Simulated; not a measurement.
# CFSi2 at 2 levels of theory: results, times and hardware

CFSi2 (SMILES [C+]#[Si][Si]F) has 4 atoms, and is taken here with a charge of +1 and with spin multiplicity 1. A run at the r²SCAN-D4/def2-SVP level (64 basis functions) needed 1.4 s, on 2 threads of an Arm Neoverse V1.

Neighbour distances: Si–Si 2.23 Å, Si–F 1.58 Å, Si–C 1.71 Å. Single points, computed with an electronic-structure code. Each run used 2 threads of an Arm Neoverse V1.
- r²SCAN-D4 (def2-SVP, 64 functions; no search from other starts): 1.4 s; energy −715.94974 hartree
- HF (STO-3G, 28 functions): 1.3 s; energy −706.05069 hartree

No cost ratio is given, since the runs differ in settings.

The r²SCAN-D4/def2-SVP run was launched with `dft run input.yaml --threads 2 --pin off --max-ram 4350MiB --events-out events.jsonl --progress --plain --runs-dir runs`.

Each time is the wall time of a single run on a host shared with other jobs, which makes it rough. The program was a development build of December 2026, and later builds may differ in speed. Unless noted, its times include a search for a lower state from other starts. Results belong to these settings; their convergence is not shown here.
